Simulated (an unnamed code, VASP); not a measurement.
# RbMgH3 at 2 levels of theory: results, times and hardware

The system is a crystal of composition RbMgH3. A relaxation of cell and atoms at the r²SCAN+rVV10 level (10 atoms, 6×6×6 k mesh) needed 26 s in the unnamed code, on 4 threads of an Arm Neoverse V1.

Starting cell: 10 atoms, space group Pm-3m, edges of 5.753 Å, angles of 60°, 13.47 Å³ per atom. Relaxation of cell and atoms, computed with the unnamed code. Settings: plane waves to 500 eV with PAW; a 6×6×6 k mesh; no spin polarisation. r²SCAN+rVV10 took 26 s on 4 threads of an Arm Neoverse V1. Result: relaxed volume 13.57 Å³/atom, gap 2.91 eV.

The cell is the same as at the start above. Single point with forces and stress, computed with VASP 6.6.1. Settings: plane waves to 600 eV with PAW (H, Mg, Rb_sv); a 4×4×4 k mesh; no spin polarisation; PBEsol with 1 MPI rank on an Intel Xeon Platinum 8375C (Ice Lake). Result: gap 2.12 eV, pressure 0.0 GPa.

The r²SCAN+rVV10 run was launched with `dft run input.yaml --threads 4 --pin off --max-ram 4608MiB --backend cpu --events-out ev --progress --plain --runs-dir out`.

Times are wall-clock times, each measured once on a shared host, where other jobs can slow it. The unnamed code was a development build of December 2026, and later builds may differ in speed. Gaps are read on the k mesh, which can miss the band edges. Results belong to these settings; their convergence is not shown here.
